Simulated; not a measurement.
C6H6BN: results and run times by method

C6H6BN (SMILES CC1=CC(C#N)=CB1) has 14 atoms, and is taken here as neutral and with spin multiplicity 1. A run at the r²SCAN-D4/def2-SVP level (142 basis functions) needed 8.2 s, on 2 threads of an Intel Xeon at 2.5 GHz (Skylake/Cascade Lake). Every run below took under ten seconds.

Neighbour distances include: C–N 1.15 Å, C–C 1.34 to 1.49 Å, B–C 1.57 to 1.59 Å, C–H 1.08 to 1.09 Å. Single points, computed with an electronic-structure code. Each run used 2 threads of an Intel Xeon at 2.5 GHz (Skylake/Cascade Lake).

Method     Basis                     Energy (hartree)  HOMO–LUMO gap (eV)  Wall time  Notes
r²SCAN-D4  def2-SVP (142 functions)  −311.35199        1.65                8.2 s      no search from other starts
HF         STO-3G (46 functions)     −305.95440        –                   2.1 s

No cost ratio is given, since the runs differ in settings.

The r²SCAN-D4/def2-SVP run was launched with:
    dft run input.yaml --threads 2 --pin off --max-ram 5220MiB --events-out events.jsonl --progress --plain --runs-dir runs

Each time is the wall time of a single run on a host shared with other jobs, which makes it rough. The times of the program are those of a development build of December 2026. Unless noted, its times include a search for a lower state from other starts. The results hold for the settings shown, and need not be converged.
